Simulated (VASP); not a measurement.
ZrTa2C2 at 2 levels of theory: results, times and hardware

The system is a crystal of composition ZrTa2C2. A run at the r²SCAN level (5 atoms, 12×12×6 k mesh) finished in 23 min in VASP, with 1 MPI rank on a virtual AMD Turin.

Cell: 5 atoms, space group P-3m1, edges of 3.208, 3.208 and 7.700 Å, angles of 90°, 90° and 120°, 13.72 Å³ per atom. Single points with forces and stress, run with VASP 6.6.1. Settings: a 12×12×6 k mesh; no spin polarisation.

Method  Basis                          Gap (eV)  Pressure (GPa)  Largest force (eV/Å)  Wall time  Hardware                                               Notes
PBE     PAW (C, Ta_pv, Zr_sv), 520 eV  none      0.3             0.029                 4.9 min    1 MPI rank, Intel Xeon Platinum 8259CL (Cascade Lake)  also fields on a grid
r²SCAN  PAW (C, Ta_pv, Zr_sv), 660 eV  none      −1.2            0.090                 23 min     1 MPI rank, virtual AMD Turin

No ratio is drawn from the two times, since the runs differ in hardware and settings. The time of r²SCAN includes a first step with PBE, which took 5.4 min. A busy host probably lengthened the run of r²SCAN.

Each step of the r²SCAN run was launched with:
    mpirun -np 1 vasp_std > vasp.out

Each time is the wall time of a single run on a host shared with other jobs, which makes it rough. Results belong to these settings; their convergence is not shown here.
